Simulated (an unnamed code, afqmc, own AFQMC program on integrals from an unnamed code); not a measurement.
HfSi: results and run times by method

HfSi has 2 atoms, and is taken here as neutral and with spin multiplicity 1. A run at the CCSDT(Q)/def2-TZVPP level (98 basis functions) took 2.0 min in the unnamed code, on 1 thread of an Arm Neoverse V1.

Neighbour distances: Hf–Si 2.31 Å. Single points, computed with the unnamed code. Settings: core potential.

Method    Basis                       Energy (hartree)  Correlation energy (hartree)  Dipole (D)  Wall time  Hardware                                            Notes
BLYP      def2-TZVPP (98 functions)   −337.32436        –                             –           52 s       1 thread, Arm Neoverse V1                           unrestricted
PBE       def2-TZVPP (98 functions)   −337.21130        –                             –           51 s       1 thread, Arm Neoverse V1                           unrestricted
r²SCAN    def2-TZVPP (98 functions)   −337.31958        –                             3.26        3.1 min    1 thread, Arm Neoverse V1                           unrestricted; also forces
HF        def2-TZVPP (98 functions)   −336.24204        –                             –           29 s       1 thread, Arm Neoverse V1                           unrestricted
B3LYP     def2-TZVPP (98 functions)   −337.36525        –                             –           45 s       1 thread, Arm Neoverse V1                           unrestricted
PBE0      def2-TZVPP (98 functions)   −337.19127        –                             3.27        46 s       1 thread, Arm Neoverse V1                           unrestricted; also forces
r²SCAN0   def2-TZVPP (98 functions)   −337.26803        –                             –           1.7 min    1 thread, Arm Neoverse V1                           unrestricted
B2PLYP    def2-TZVPP (98 functions)   −337.03699        –                             –           82 s       1 thread, Arm Neoverse V1                           9 frozen orbitals; unrestricted
RPA@PBE   def2-TZVPP (98 functions)   −336.56310        −0.37335                      –           65 s       1 thread, Arm Neoverse V1                           9 frozen orbitals; unrestricted
CCSD(T)   def2-TZVPP (98 functions)   −336.45608        −0.25166                      –           18 s       1 thread, Arm Neoverse V1                           9 frozen orbitals; also forces
CCSD(T)   def2-QZVPP (151 functions)  −336.47403        −0.26041                      –           17 s       1 × NVIDIA H100 + 2 threads, AMD EPYC 7R13 (Zen 3)  9 frozen orbitals
CCSDT     def2-SVP (50 functions)     −336.30945        −0.21699                      –           20 s       1 thread, Arm Neoverse V1                           9 frozen orbitals; unrestricted; no search from other starts
CCSDT(Q)  def2-TZVPP (98 functions)   −336.46006        −0.25563                      –           2.0 min    1 thread, Arm Neoverse V1                           9 frozen orbitals
CCSDTQ    def2-SVP (50 functions)     −336.31195        −0.21949                      –           38 s       1 × NVIDIA H100 + 2 threads, AMD EPYC 7R13 (Zen 3)  9 frozen orbitals

No ratio to PBE/def2-TZVPP is drawn for the higher levels, because of different hardware or settings or searches for a lower state. ⟨S²⟩ of the unrestricted determinant reaches 2.16, against 0.00 for a pure spin state. CCSDT(Q)/def2-TZVPP lies 3.98 millihartree below CCSD(T)/def2-TZVPP. The T1 diagnostic reaches 0.054, so coupled cluster is less dependable here than usual. A busy host probably lengthened the run of CCSDTQ/def2-SVP.

Another geometry was used too. Neighbour distances: Hf–Si 1.80 Å. The geometry need not be a minimum. Single point, computed with afqmc (an in-house AFQMC program). Settings: def2-SVP (50 functions); unrestricted; 8 correlated electrons; integrals made beforehand. AFQMC/CISD (phaseless, with the CISD trial state; statistical error 0.92 millihartree) result: energy −336.12123 hartree.

The CCSDT(Q)/def2-TZVPP run was launched with:
    dft run in.yaml --threads 1 --pin off --events-out ev --progress --plain --max-ram 2393MiB

Times are wall-clock times, each measured once on a shared host, where other jobs can slow it. Other jobs may have used the GPU too. The unnamed code was a development build of December 2026, and later builds may differ in speed. Unless noted, its times include a search for a lower state from other starts. The results hold for the settings shown, and need not be converged.
